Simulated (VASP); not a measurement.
BaGeSiH: results and run times by method

The system is a crystal of composition BaGeSiH. A run at the r²SCAN level (4 atoms, 8×8×6 k mesh) finished in 5.0 min in VASP, with 1 MPI rank on an Intel Xeon Platinum 8259CL (Cascade Lake).

Cell: 4 atoms, space group P3m1, edges of 4.341, 4.341 and 5.227 Å, angles of 90°, 90° and 60°, 21.33 Å³ per atom. Single point with forces and stress, computed with VASP 6.6.1. Settings: plane waves to 520 eV with PAW (Ba_sv, Ge_d, H, Si); a 7×7×5 k mesh; no spin polarisation. PBE took 6.4 min with 1 MPI rank on an AMD EPYC 7R43 (Zen 3). Result: no gap, pressure 0.0 GPa, largest force 0.622 eV/Å.

The forces show that the atoms are well away from equilibrium.

Another cell: 4 atoms, space group P3m1, edges of 4.065, 4.065 and 4.508 Å, angles of 90°, 90° and 60°, 16.13 Å³ per atom. Single point with forces and stress, run with VASP 6.6.1. Settings: plane waves to 550 eV with PAW (Ba_sv, Ge_d, H, Si); an 8×8×6 k mesh; no spin polarisation. r²SCAN took 5.0 min with 1 MPI rank on an Intel Xeon Platinum 8259CL (Cascade Lake). Result: no gap, pressure 21.5 GPa, largest force 0.069 eV/Å.

The time of r²SCAN includes a first step with PBE, which took 74 s.

Each step of the r²SCAN run was launched with:
    mpirun -np 1 vasp_std > vasp.out

Times are wall-clock times, each measured once on a shared host, where other jobs can slow it. The results hold for the settings shown, and need not be converged.
